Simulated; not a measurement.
# The cost of calculations on C3H4N2O

C3H4N2O (SMILES N=C=CC(=N)O) has 10 atoms, and is taken here as neutral and with spin multiplicity 1. A run at the CCSD(T)/def2-TZVPP level (242 basis functions) took 51 s, on 4 threads of an AMD EPYC 9R45 (Zen 5). Every run below took under a minute.

Neighbour distances include: C–O 1.36 Å, C–N 1.21 to 1.27 Å, C–C 1.32 to 1.45 Å, O–H 0.96 Å. Single points, computed with an electronic-structure code. Each one ran with 4 threads of an AMD EPYC 9R45 (Zen 5).

| Method | Basis | Energy (hartree) | Correlation energy (hartree) | HOMO–LUMO gap (eV) | Dipole (D) | Wall time | Notes |
| --- | --- | --- | --- | --- | --- | --- | --- |
| BLYP-D4 | def2-TZVPP (242 functions) | −301.46904 | – | 4.24 | – | 0.90 s |  |
| revPBE-D4 | def2-TZVPP (242 functions) | −301.47110 | – | 4.27 | – | 0.95 s |  |
| B97M-V | def2-TZVPP (242 functions) | −301.49222 | – | 4.86 | – | 2.5 s |  |
| r²SCAN-D4 | def2-TZVPP (242 functions) | −301.36696 | – | 4.68 | 2.30 | 1.6 s | also forces |
| BHLYP-D4 | def2-TZVPP (242 functions) | −301.35589 | – | 8.54 | – | 1.2 s |  |
| HSE06-D4 | def2-TZVPP (242 functions) | −301.17176 | – | 5.69 | – | 1.3 s |  |
| PBE0-D4 | def2-TZVPP (242 functions) | −301.18693 | – | 6.46 | – | 1.2 s |  |
| B2PLYP | def2-TZVPP (242 functions) | −301.29507 | – | – | – | 2.2 s | 6 frozen orbitals |
| MP2 | def2-QZVPP (462 functions) | −300.94888 | −1.17230 | – | – | 8.5 s | 6 frozen orbitals |
| RPA@PBE | def2-TZVPP (242 functions) | −301.39856 | −1.70229 | – | – | 2.8 s | 6 frozen orbitals |
| CCSD(T) | def2-TZVPP (242 functions) | −300.92870 | −1.16527 | – | – | 51 s | 6 frozen orbitals |

On like hardware and at like settings, B2PLYP/def2-TZVPP took about 0.90 times as long as B97M-V/def2-TZVPP, RPA@PBE/def2-TZVPP about 1.1 times and CCSD(T)/def2-TZVPP about 20 times. A ratio under one can come from fewer iterations or a quieter host. No ratio to B97M-V/def2-TZVPP is drawn for MP2/def2-QZVPP, since the runs differ in settings.

The CCSD(T)/def2-TZVPP run was launched with `dft run in.yaml --threads 4 --pin off --events-out ev --progress --plain --max-ram 10444MiB`.

Each time is the wall time of a single run on a shared host, where other jobs can slow it. The program was a development build of December 2026, and later builds may differ in speed. Unless noted, its times include a search for a lower state from other starts. Results belong to these settings; their convergence is not shown here.
